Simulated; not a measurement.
# NaLi3S2 at 2 levels of theory: results, times and hardware

The system is a periodic cell of composition NaLi3S2. A run at the r²SCAN level (96 atoms, 1×1×1 shifted k mesh) took 17 s, on one NVIDIA H100 GPU and 4 threads of an AMD EPYC 7R13 (Zen 3). Every run below took under a minute.

Cell: 96 atoms, space group P1, edges of 11.814 Å, angles of 90°, 17.18 Å³ per atom. Single point with forces, populations and analysis of states, computed with an electronic-structure code. Settings: plane waves to 500 eV with PAW; a 1×1×1 shifted k mesh; no spin polarisation; symmetry off. r²SCAN took 17 s on one NVIDIA H100 GPU and 4 threads of an AMD EPYC 7R13 (Zen 3). Result: gap 4.39 eV, largest force 0.083 eV/Å.

Starting cell: 96 atoms, space group P1, edges of 11.735 Å, angles of 90°, 16.84 Å³ per atom. Relaxation of the atoms and part of the cell, run with an electronic-structure code. Further output: populations and fields on a grid. Settings: plane waves to 420 eV with PAW; a 1×1×1 shifted k mesh; no spin polarisation; symmetry off. PBEsol took 14 s on one NVIDIA H100 GPU and 4 threads of an AMD EPYC 7R13 (Zen 3). Result: relaxed volume 17.18 Å³/atom, gap 3.78 eV.

The r²SCAN run was launched with `dft run in.yaml --threads 4 --pin off --max-ram 61750MiB --runs-dir r --events-out ev --progress --plain --backend cuda --devices 0, --max-vram 37GiB`.

Each time is the wall time of a single run on a shared host, where other jobs can slow it. Other jobs may have used the GPU too. The times of the program are those of a development build of December 2026. Gaps are read on the k mesh, which can miss the band edges. Results belong to these settings; their convergence is not shown here.
